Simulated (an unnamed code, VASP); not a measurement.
# The cost of calculations on RbMgPO4

The system is a periodic cell of composition RbMgPO4. A run at the r²SCAN level (28 atoms, 3×5×3 k mesh) took 3.2 min in the unnamed code, on 1 thread of an Arm Neoverse V2.

Cell: 28 atoms, space group Pnma, edges of 8.920, 5.517 and 9.927 Å, angles of 90°, 17.45 Å³ per atom. Single points with forces, stress, populations and field gradients, run with the unnamed code. Settings: a 3×5×3 k mesh; no spin polarisation. Each run used 1 thread of an Arm Neoverse V2.

| Method | Basis | Gap (eV) | Pressure (GPa) | Largest force (eV/Å) | Wall time | Notes |
| --- | --- | --- | --- | --- | --- | --- |
| PBE | PAW, 420 eV | 4.07 | 0.1 | 0.153 | 87 s |  |
| r²SCAN | PAW, 500 eV | 4.64 | −3.1 | 0.488 | 3.2 min | also fields on a grid |

No ratio is drawn from the two times, since the runs differ in settings.

The cell is the same as above. Single point with forces, stress and field gradients, computed with VASP 6.6.1. Settings: plane waves to 520 eV with PAW (Mg, O, P, Rb_sv); a 3×5×3 k mesh; no spin polarisation. r²SCAN result: gap 4.64 eV, pressure −3.7 GPa, largest force 0.578 eV/Å.

The forces show that the atoms are well away from equilibrium.

The r²SCAN (unnamed code) run was launched with `dft run input.yaml --threads 1 --pin off --max-ram 2560MiB --backend cpu --events-out ev --progress --plain --runs-dir out`.

Times are wall-clock times, each measured once on a host shared with other jobs, which makes it rough. The times of the unnamed code are those of a development build of December 2026. Gaps are read on the k mesh, which can miss the band edges. The results hold for the settings shown, and need not be converged.
